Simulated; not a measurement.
# C6H21HfN3OSi: results and run times by method

C6H21HfN3OSi has 33 atoms, and is taken here as neutral and with spin multiplicity 1. A run at the ωB97M-V/def2-TZVPP level (702 basis functions) finished in 6.0 s, on one NVIDIA H100 GPU and 11 threads of an AMD EPYC 7R13 (Zen 3). Every run below took under five minutes.

Neighbour distances include: Hf–Si 3.16 Å, Hf–O 1.93 Å, Hf–N 1.99 to 2.00 Å, Hf–C 2.77 to 2.94 Å. Single point with forces, computed with an electronic-structure code. Settings: def2-TZVPP (702 functions); core potential. ωB97M-V took 6.0 s on one NVIDIA H100 GPU and 11 threads of an AMD EPYC 7R13 (Zen 3). Result: energy −818.27021 hartree, dipole 1.08 D.

Neighbour distances at the start include: Hf–Si 3.56 Å, Hf–O 1.95 Å, Hf–N 2.05 Å, Hf–C 3.09 Å. Geometry optimisation, computed with an electronic-structure code. Settings: def2-SVP (295 functions); no search from other starts; core potential. PBE-D3(BJ) took 87 s on 16 threads of an Intel Xeon Platinum 8375C (Ice Lake). Result: energy −817.27300 hartree, dipole 1.44 D.

Each time is the wall time of a single run on a shared host, where other jobs can slow it. Other jobs may have used the GPU too. The times of the program are those of a development build of December 2026. Unless noted, its times include a search for a lower state from other starts. Results belong to these settings; their convergence is not shown here.
